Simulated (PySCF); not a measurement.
# What KT2 and PBE0 cost for C2H2N2S2Si

C2H2N2S2Si (SMILES S=C=N[SiH2]N=C=S) has 9 atoms, and is taken here as neutral and with spin multiplicity 1. An NMR calculation at the PBE0/pcSseg-1 level (150 basis functions) needed 35 s in PySCF, on 1 thread of an Intel Xeon at 2.7 GHz. Every run below took under a minute.

Neighbour distances: C–S 1.57 Å, Si–N 1.72 Å, C–N 1.20 Å, Si–H 1.48 Å. NMR calculations, run with PySCF 2.14.0 (with in-house routines). Settings: pcSseg-1 (150 functions); density fitting. Each one ran with 1 thread of an Intel Xeon at 2.7 GHz.

| Method | Mean C shielding (ppm) | Mean H shielding (ppm) | HOMO–LUMO gap (eV) | Wall time | Notes |
| --- | --- | --- | --- | --- | --- |
| KT2 | 48.3 | 26.13 | 4.62 | 31 s |  |
| PBE0 | 33.7 | 26.41 | 6.53 | 35 s | also field gradients and fields on a grid |

No ratio is drawn from the two times, since the runs differ in settings.

Times are wall-clock times, each measured once on a host shared with other jobs, which makes it rough. The results hold for the settings shown, and need not be converged.
